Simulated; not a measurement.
How long does r²SCAN take for CHBeGeO?

CHBeGeO (SMILES [BeH][O][C]#[Ge+]) has 5 atoms, and is taken here with a charge of +1 and with spin multiplicity 1. A run at the r²SCAN-D4/def2-SVP level (74 basis functions) needed 22 s, on 2 threads of an Intel Xeon at 2.5 GHz (Skylake/Cascade Lake). Every run below took under a minute.

Neighbour distances: Ge–C 1.89 Å, C–O 1.21 Å, Be–O 1.45 Å, Be–H 1.27 Å. Single points, run with an electronic-structure code. Hardware for each run: 2 threads of an Intel Xeon at 2.5 GHz (Skylake/Cascade Lake).

Method     Basis                    Energy (hartree)  Wall time  Notes
r²SCAN-D4  def2-SVP (74 functions)  −2204.86860       22 s       no search from other starts
HF         STO-3G (34 functions)    −2177.75726       3.6 s

No ratio is drawn from the two times, since the runs differ in settings.

The r²SCAN-D4/def2-SVP run was launched with:
    dft run input.yaml --threads 2 --pin off --max-ram 4350MiB --events-out events.jsonl --progress --plain --runs-dir runs

Times are wall-clock times, each measured once on a shared host, where other jobs can slow it. The program was a development build of December 2026, and later builds may differ in speed. Unless noted, its times include a search for a lower state from other starts. Results belong to these settings; their convergence is not shown here.
